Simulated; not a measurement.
# N2O3Cl at 6 levels of theory: results, times and hardware

N2O3Cl (SMILES O=NCl.O=N[O-]) has 6 atoms, and is taken here with a charge of −1 and with spin multiplicity 1. A run at the CCSD(T)/aug-cc-pVDZ level (142 basis functions) needed 2.1 min, on 1 thread of an Intel Xeon at 2.5 GHz (Skylake/Cascade Lake). Every run below took under five minutes.

Neighbour distances: N–Cl 1.79 Å, N–O 1.16 to 1.27 Å. No bond of normal length joins NO2 and NOCl, which come within 2.74 Å. Single points, run with an electronic-structure code. Settings: aug-cc-pVDZ (142 functions). Each run used 1 thread of an Intel Xeon at 2.5 GHz (Skylake/Cascade Lake).
- PBE-D4: 15 s; energy −794.83767 hartree
- revPBE-D4: 14 s; energy −795.19842 hartree
- B97M-V: 49 s; energy −795.12452 hartree
- B3LYP-D4: 20 s; energy −795.33741 hartree
- B2PLYP (10 frozen orbitals): 24 s; energy −794.91222 hartree
- CCSD(T) (10 frozen orbitals): 2.1 min; energy −794.02231 hartree, correlation energy −1.17908 hartree

No ratio to PBE-D4 is drawn for the higher levels, because of different settings or searches for a lower state.

The CCSD(T) run was launched with `dft run in.yaml --threads 1 --pin off --max-ram 2610MiB --events-out events.jsonl --progress --plain --runs-dir runs`.

Times are wall-clock times, each measured once on a host shared with other jobs, which makes it rough. The times of the program are those of a development build of December 2026. Unless noted, its times include a search for a lower state from other starts. Results belong to these settings; their convergence is not shown here.
